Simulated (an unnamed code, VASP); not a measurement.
What HSE06 cost for Cs8Pb4Sn4Br24

The system is an interface cell of composition Cs8Pb4Sn4Br24. A run at the HSE06 level (40 atoms, 4×4×1 k mesh) took 1.8 min in the unnamed code, on one NVIDIA GB300 GPU and 8 threads of an Arm Neoverse V2.

Cell: 40 atoms, edges of 5.882, 5.882 and 46.395 Å, angles of 90°. Single point with forces, populations and analysis of states, computed with the unnamed code. Settings: plane waves to 420 eV with PAW; a 4×4×1 k mesh; no spin polarisation. HSE06 took 1.8 min on one NVIDIA GB300 GPU and 8 threads of an Arm Neoverse V2. Result: gap 1.10 eV, largest force 0.009 eV/Å.

The cell is the same as above. Single point with forces and stress, run with VASP 6.6.1. Settings: plane waves to 400 eV with PAW (Br, Cs_sv, Pb_d, Sn_d); a 5×5×1 k mesh; no spin polarisation. PBEsol result: gap 1.46 eV, largest force 0.006 eV/Å.

The HSE06 run was launched with:
    dft run in.yaml --threads 8 --pin off --max-ram 118750MiB --runs-dir r --events-out ev --progress --plain --backend cuda --devices 0,

Each time is the wall time of a single run on a host shared with other jobs, which makes it rough. Other jobs may have used the GPU too. The unnamed code was a development build of December 2026, and later builds may differ in speed. Gaps lie between the cell's highest filled and lowest empty level on the k mesh. The results hold for the settings shown, and need not be converged.
